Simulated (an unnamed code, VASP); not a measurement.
# The cost of calculations on TmF

The system is a crystal of composition TmF. A run at the r²SCAN level (4 atoms, 12×12×12 k mesh) needed 19 min in VASP, with 1 MPI rank on an AMD EPYC (Zen 5).

Starting cell: 4 atoms, space group Fd-3m, edges of 4.886 Å, angles of 60°, 20.62 Å³ per atom. Relaxation of cell and atoms, run with the unnamed code. Settings: plane waves to 690 eV with PAW (another set); a 4×4×4 k mesh; no spin polarisation; PBE. Result: relaxed volume 23.13 Å³/atom, no gap.

Another cell: 4 atoms, space group Fd-3m, edges of 5.102 Å, angles of 60°, 23.48 Å³ per atom. Single point, computed with VASP 6.6.1. Settings: plane waves to 660 eV with PAW (F, Tm_3); a 12×12×12 k mesh; no spin polarisation. r²SCAN took 19 min with 1 MPI rank on an AMD EPYC (Zen 5). Result: no gap, pressure −0.7 GPa.

The time of r²SCAN includes a first step with PBE, which took 3.6 min.

Each step of the r²SCAN run was launched with `mpirun -np 1 vasp_std > vasp.out`.

Times are wall-clock times, each measured once on a host shared with other jobs, which makes it rough. The results hold for the settings shown, and need not be converged.
